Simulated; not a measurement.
# Be2Yb2SiP2: results and run times by method

The system is a crystal of composition Be2Yb2SiP2. A run at the r²SCAN level (7 atoms, 12×12×12 k mesh) needed 4.9 min, on 1 thread of an Arm Neoverse N1. Every run below took under ten minutes.

Starting cell: 7 atoms, space group I4/mmm, edges of 9.245 Å, angles of 158.2°, 158.2° and 31°, 15.56 Å³ per atom. Relaxation of cell and atoms, run with an electronic-structure code. Settings: plane waves to 420 eV with PAW; a 6×6×6 k mesh; no spin polarisation. PBE took 5.1 min on 1 thread of an Arm Neoverse N1. Result: relaxed volume 18.84 Å³/atom, no gap.

Another cell: 7 atoms, space group I4/mmm, edges of 8.747 Å, angles of 155.7°, 155.7° and 34.6°, 16.19 Å³ per atom. Single point with forces and stress, computed with an electronic-structure code. Settings: plane waves to 500 eV with PAW; a 12×12×12 k mesh; no spin polarisation. r²SCAN took 4.9 min on 1 thread of an Arm Neoverse N1. Result: no gap, pressure −0.4 GPa, largest force 0.103 eV/Å.

The r²SCAN run was launched with `dft run input.yaml --threads 1 --pin off --max-ram 2560MiB --backend cpu --events-out ev --progress --plain --runs-dir out`.

Times are wall-clock times, each measured once on a host shared with other jobs, which makes it rough. The times of the program are those of a development build of December 2026. Results belong to these settings; their convergence is not shown here.
